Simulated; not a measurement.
# Timings for Si3H3Br: HF and r²SCAN

Si3H3Br (SMILES Br[SiH]1[Si][SiH2]1) has 7 atoms, and is taken here as neutral and with spin multiplicity 1. A run at the r²SCAN-D4/def2-SVP level (101 basis functions) finished in 7.5 s, on 1 thread of an AMD EPYC (Zen 3). Every run below took under ten seconds.

Neighbour distances: Si–Br 2.36 Å, Si–Si 2.32 to 2.40 Å, Si–H 1.47 Å. Single points, run with an electronic-structure code. Hardware for each run: 1 thread of an AMD EPYC (Zen 3).
- r²SCAN-D4 (def2-SVP, 101 functions; no search from other starts): 7.5 s; energy −3443.71358 hartree, HOMO–LUMO gap 0.85 eV
- HF (STO-3G, 48 functions): 1.4 s; energy −3403.13429 hartree

No cost ratio is given, since the runs differ in settings.

The r²SCAN-D4/def2-SVP run was launched with `dft run input.yaml --threads 1 --pin off --max-ram 2610MiB --events-out events.jsonl --progress --plain --runs-dir runs`.

Each time is the wall time of a single run on a shared host, where other jobs can slow it. The program was a development build of December 2026, and later builds may differ in speed. Unless noted, its times include a search for a lower state from other starts. The results hold for the settings shown, and need not be converged.
